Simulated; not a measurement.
# The cost of calculations on AlH2O2ClF

AlH2O2ClF has 7 atoms, and is taken here as neutral and with spin multiplicity 2. A geometry optimisation at the CAM-B3LYP-D4/cc-pVDZ level (88 basis functions) took 83 s, on 4 threads of an Intel Xeon Platinum 8375C (Ice Lake). Every run below took under five minutes.

Neighbour distances at the start: Cl–F 1.60 Å, Al–O 1.72 Å, O–H 0.96 Å. No bond of normal length joins AlH2O2 and ClF, which come within 3.42 Å. Geometry optimisation, run with an electronic-structure code. Settings: cc-pVDZ (88 functions); unrestricted. CAM-B3LYP-D4 took 83 s on 4 threads of an Intel Xeon Platinum 8375C (Ice Lake). Result: energy −954.21332 hartree, dipole 1.78 D.

Neighbour distances at the start: Cl–F 1.62 Å, Al–O 1.73 Å, O–H 0.97 Å. No bond of normal length joins AlH2O2 and ClF, which come within 2.88 Å. Geometry optimisation, computed with an electronic-structure code. Settings: def2-SVP (88 functions); unrestricted. revPBE took 74 s on 2 threads of an Arm Neoverse V2. Result: energy −953.64191 hartree, dipole 2.29 D.

The CAM-B3LYP-D4/cc-pVDZ run was launched with `dft run input.yaml --threads 4 --pin off --max-ram 5120MiB --backend cpu --events-out ev --progress --plain --runs-dir out`.

Times are wall-clock times, each measured once on a shared host, where other jobs can slow it. The times of the program are those of a development build of December 2026. Unless noted, its times include a search for a lower state from other starts. Results belong to these settings; their convergence is not shown here.
